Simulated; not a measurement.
# What LDA and CCSD(T) cost for CHBrClNZn

CHBrClNZn (SMILES N=[C](Cl)[Zn][Br]) has 6 atoms, and is taken here as neutral and with spin multiplicity 1. A run at the CCSD(T)/def2-TZVPP level (230 basis functions) finished in 4.6 min, on 4 threads of an Arm Neoverse V1.

Neighbour distances include: Zn–Br 2.23 Å, Zn–C 1.95 Å, C–Cl 1.78 Å, C–N 1.25 Å. Single points, computed with an electronic-structure code. Each run used 4 threads of an Arm Neoverse V1.

| Method | Basis | Energy (hartree) | Correlation energy (hartree) | HOMO–LUMO gap (eV) | Dipole (D) | Wall time | Notes |
| --- | --- | --- | --- | --- | --- | --- | --- |
| LDA | def2-TZVPP (230 functions) | −4898.58502 | – | 3.86 | – | 1.9 s |  |
| revPBE-D4 | def2-TZVPP (230 functions) | −4906.87233 | – | 3.96 | – | 2.9 s |  |
| B97M-V | def2-TZVPP (230 functions) | −4906.35571 | – | 4.41 | – | 13 s |  |
| r²SCAN-D4 | def2-TZVPP (230 functions) | −4907.19654 | – | 4.31 | 1.51 | 7.5 s | also forces |
| HSE06-D4 | def2-TZVPP (230 functions) | −4906.49351 | – | 5.30 | – | 6.0 s |  |
| PBE0-D4 | def2-TZVPP (230 functions) | −4906.50287 | – | 6.07 | – | 6.0 s |  |
| ωB97 | def2-TZVPP (230 functions) | −4907.57924 | – | – | – | 8.5 s |  |
| B2PLYP | def2-TZVPP (230 functions) | −4906.43787 | – | – | – | 9.0 s | 25 frozen orbitals |
| MP2 | def2-QZVPP (403 functions) | −4904.52852 | −1.71293 | – | – | 26 s | 25 frozen orbitals |
| RPA@PBE | def2-TZVPP (230 functions) | −4904.49709 | −1.88179 | – | – | 7.0 s | 25 frozen orbitals |
| CCSD(T) | def2-TZVPP (230 functions) | −4904.05031 | −1.34279 | – | – | 4.6 min | 25 frozen orbitals |

At the same numerical settings on the same kind of machine, B2PLYP/def2-TZVPP took about 4.9 times as long as LDA/def2-TZVPP, RPA@PBE/def2-TZVPP about 3.8 times and CCSD(T)/def2-TZVPP about 150 times. No ratio to LDA/def2-TZVPP is drawn for r²SCAN-D4/def2-TZVPP or MP2/def2-QZVPP, since the runs differ in settings.

Neighbour distances at the start include: Zn–Br 2.25 Å, Zn–C 1.96 Å, C–Cl 1.81 Å, C–N 1.26 Å. Geometry optimisations, run with an electronic-structure code.

| Method | Basis | Energy (hartree) | Dipole (D) | Wall time | Hardware |
| --- | --- | --- | --- | --- | --- |
| r²SCAN-D4 | def2-SVP (114 functions) | −4906.36718 | 2.02 | 56 s | 1 thread, Intel Xeon 6975P-C (Granite Rapids) |
| PBE0-D4 | def2-TZVP (201 functions) | −4906.50163 | 1.60 | 68 s | 4 threads, Arm Neoverse V1 |

No ratio is drawn from the two times, since the runs differ in hardware and settings.

The CCSD(T)/def2-TZVPP run was launched with `dft run in.yaml --threads 4 --pin off --events-out ev --progress --plain --max-ram 10444MiB`.

Times are wall-clock times, each measured once on a shared host, where other jobs can slow it. The times of the program are those of a development build of December 2026. Unless noted, its times include a search for a lower state from other starts. Results belong to these settings; their convergence is not shown here.
